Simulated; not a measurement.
# The cost of calculations on CHBOSe

CHBOSe has 5 atoms, and is taken here as neutral and with spin multiplicity 1. A run at the CCSD(T)/def2-TZVPP level (155 basis functions) took 42 s, on 2 threads of an AMD EPYC 7R43 (Zen 3). Every run below took under a minute.

Neighbour distances: B–Se 1.73 Å, C–O 1.21 Å, B–C 1.57 Å, C–H 1.11 Å. Single points, computed with an electronic-structure code. Settings: def2-TZVPP (155 functions). Each run used 2 threads of an AMD EPYC 7R43 (Zen 3).
- PBE-D4: 1.8 s; energy −2539.85592 hartree
- r²SCAN-D4: 3.8 s; energy −2540.28773 hartree
- B3LYP-D4: 2.5 s; energy −2540.42073 hartree
- PBE0-D4: 2.6 s; energy −2539.92892 hartree, HOMO–LUMO gap 4.86 eV
- ωB97M-V: 8.0 s; energy −2540.19593 hartree
- CCSD(T) (12 frozen orbitals): 42 s; energy −2538.66173 hartree, correlation energy −0.77892 hartree

On like hardware and at like settings, r²SCAN-D4 took about 2.1 times as long as PBE-D4, ωB97M-V about 4.4 times and CCSD(T) about 23 times.

The CCSD(T) run was launched with `dft run in.yaml --threads 2 --pin off --events-out ev --progress --plain --max-ram 4352MiB`.

Each time is the wall time of a single run on a host shared with other jobs, which makes it rough. The program was a development build of December 2026, and later builds may differ in speed. Unless noted, its times include a search for a lower state from other starts. Results belong to these settings; their convergence is not shown here.
